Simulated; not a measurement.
# How long does CCSD(T) take for WH3O3Cl3?

WH3O3Cl3 (SMILES [OH][W]([OH])([OH])([Cl])([Cl])[Cl]) has 10 atoms, and is taken here as neutral and with spin multiplicity 1. A run at the CCSD(T)/def2-TZVPP level (317 basis functions) needed 23 s, on one NVIDIA H100 GPU and 2 threads of an AMD EPYC 7R13 (Zen 3). Every run below took under a minute.

Neighbour distances: W–Cl 2.30 to 2.39 Å, W–O 1.86 Å, O–H 0.96 Å. Single points, computed with an electronic-structure code. Settings: core potential. Each run used one NVIDIA H100 GPU and 2 threads of an AMD EPYC 7R13 (Zen 3).

| Method | Basis | Energy (hartree) | Correlation energy (hartree) | HOMO–LUMO gap (eV) | Dipole (D) | Wall time | Notes |
| --- | --- | --- | --- | --- | --- | --- | --- |
| LDA | def2-TZVPP (317 functions) | −1669.43998 | – | 2.37 | – | 8.0 s |  |
| revPBE-D4 | def2-TZVPP (317 functions) | −1675.36285 | – | 2.41 | – | 11 s |  |
| B97M-V | def2-TZVPP (317 functions) | −1675.16044 | – | 2.79 | – | 8.0 s |  |
| r²SCAN-D4 | def2-TZVPP (317 functions) | −1675.43882 | – | 2.70 | 0.58 | 8.5 s | also forces |
| HSE06-D4 | def2-TZVPP (317 functions) | −1674.84473 | – | 3.53 | – | 9.0 s |  |
| LC-ωPBE | def2-TZVPP (317 functions) | −1675.06690 | – | 9.01 | – | 8.0 s |  |
| PBE0-D4 | def2-TZVPP (317 functions) | −1674.87837 | – | 4.29 | – | 9.5 s |  |
| B2PLYP | def2-TZVPP (317 functions) | −1674.92611 | – | – | – | 8.5 s | 18 frozen orbitals |
| MP2 | def2-QZVPP (552 functions) | −1673.61028 | −2.00560 | – | – | 15 s | 18 frozen orbitals |
| RPA@PBE | def2-TZVPP (317 functions) | −1674.16934 | −2.74571 | – | – | 17 s | 18 frozen orbitals |
| CCSD(T) | def2-TZVPP (317 functions) | −1673.46807 | −1.91355 | – | – | 23 s | 18 frozen orbitals |

No ratio to LDA/def2-TZVPP is drawn for the higher levels, because of different settings or a GPU on a shared host. A busy host probably lengthened several of these runs.

The CCSD(T)/def2-TZVPP run was launched with `dft run in.yaml --threads 2 --pin off --events-out ev --progress --plain --max-ram 32768MiB --backend cuda --devices 0, --max-vram 18GiB`.

Times are wall-clock times, each measured once on a host shared with other jobs, which makes it rough. Other jobs may have used the GPU too. The times of the program are those of a development build of December 2026. Unless noted, its times include a search for a lower state from other starts. Results belong to these settings; their convergence is not shown here.
